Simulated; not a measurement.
InAlSbHO at 2 levels of theory: results, times and hardware

InAlSbHO has 5 atoms, and is taken here as neutral and with spin multiplicity 3, which need not be its ground state. A run at the r²SCAN-D4/def2-SVP level (89 basis functions) took 8.7 s, on 1 thread of an Arm Neoverse V1.

Neighbour distances: In–Sb 3.47 Å, In–O 2.14 Å, Al–O 1.63 Å, Al–H 1.61 Å. Single points, run with an electronic-structure code. Settings: unrestricted. Each one ran with 1 thread of an Arm Neoverse V1.

Method     Basis                    Energy (hartree)  Wall time  Notes
r²SCAN-D4  def2-SVP (89 functions)  −748.61588        8.7 s      no search from other starts; core potential
HF         STO-3G (69 functions)    −12247.61109      39 s

No ratio is drawn from the two times, since the runs differ in settings. ⟨S²⟩ of the unrestricted determinant reaches 2.97, against 2.00 for a pure spin state.

The r²SCAN-D4/def2-SVP run was launched with:
    dft run input.yaml --threads 1 --pin off --max-ram 2610MiB --events-out events.jsonl --progress --plain --runs-dir runs

Times are wall-clock times, each measured once on a host shared with other jobs, which makes it rough. The times of the program are those of a development build of December 2026. Unless noted, its times include a search for a lower state from other starts. The results hold for the settings shown, and need not be converged.
